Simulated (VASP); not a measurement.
# SnH2SeCl2: results and run times by method

The system is SnH2SeCl2 in a periodic box. A run at the r²SCAN0-D4 level (6 atoms, 1×1×1 k mesh) needed 7.8 min in VASP, with 1 MPI rank on an Intel Xeon 6975P-C (Granite Rapids). Every run below took under ten minutes.

Cell: 6 atoms, edges of 13.000 Å, angles of 90°. Single points with forces and stress, run with VASP 6.6.1. Settings: a 1×1×1 k mesh; no spin polarisation. Each run used 1 MPI rank on an Intel Xeon 6975P-C (Granite Rapids).

| Method | Basis | Gap (eV) | Largest force (eV/Å) | Wall time | Notes |
| --- | --- | --- | --- | --- | --- |
| PBE | PAW (Cl, H, Se, Sn_d), 520 eV | 3.56 | 0.481 | 2.6 min | also fields on a grid |
| revPBE | PAW (Cl, H, Se, Sn_d), 520 eV | 3.60 | 0.598 | 2.2 min |  |
| r²SCAN0-D4 | PAW (Cl, H_s, Se, Sn_d), 400 eV | 5.94 | 0.233 | 7.8 min | PRECFOCK = Fast |

No ratio to PBE is drawn for r²SCAN0-D4, since the runs differ in settings. The time of r²SCAN0-D4 includes a first step with PBE, which took 68 s.

Each step of the r²SCAN0-D4 run was launched with `mpirun -np 1 vasp_gam > vasp.out`.

Times are wall-clock times, each measured once on a host shared with other jobs, which makes it rough. Gaps lie between the cell's highest filled and lowest empty level on the k mesh. Results belong to these settings; their convergence is not shown here.
